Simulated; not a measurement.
# Ge2S3Br2: results and run times by method

The system is a periodic cell of composition Ge2S3Br2. A run at the r²SCAN level (28 atoms, 4×3×3 k mesh) finished in 22 min, on 1 thread of an Intel Xeon at 2.5 GHz (Skylake/Cascade Lake).

Cell: 28 atoms, space group P-1, edges of 9.145, 10.183 and 10.371 Å, angles of 86.2°, 64° and 90°, 30.90 Å³ per atom. Single points with forces and stress, computed with an electronic-structure code. Settings: no spin polarisation.
- PBE (plane waves to 420 eV with PAW; 2×2×2 mesh): 43 s on 4 threads of an AMD EPYC (Zen 3); gap 2.47 eV, pressure 1.8 GPa, largest force 0.366 eV/Å
- r²SCAN (plane waves to 500 eV with PAW; 4×3×3 mesh; also populations and field gradients): 22 min on 1 thread of an Intel Xeon at 2.5 GHz (Skylake/Cascade Lake); gap 2.91 eV, pressure 0.0 GPa, largest force 0.030 eV/Å

No ratio is drawn from the two times, since the runs differ in hardware and settings.

The r²SCAN run was launched with `dft run input.yaml --threads 1 --pin off --max-ram 3072MiB --backend cpu --events-out ev --progress --plain --runs-dir out`.

Times are wall-clock times, each measured once on a host shared with other jobs, which makes it rough. The times of the program are those of a development build of December 2026. Gaps are read on the k mesh, which can miss the band edges. The results hold for the settings shown, and need not be converged.
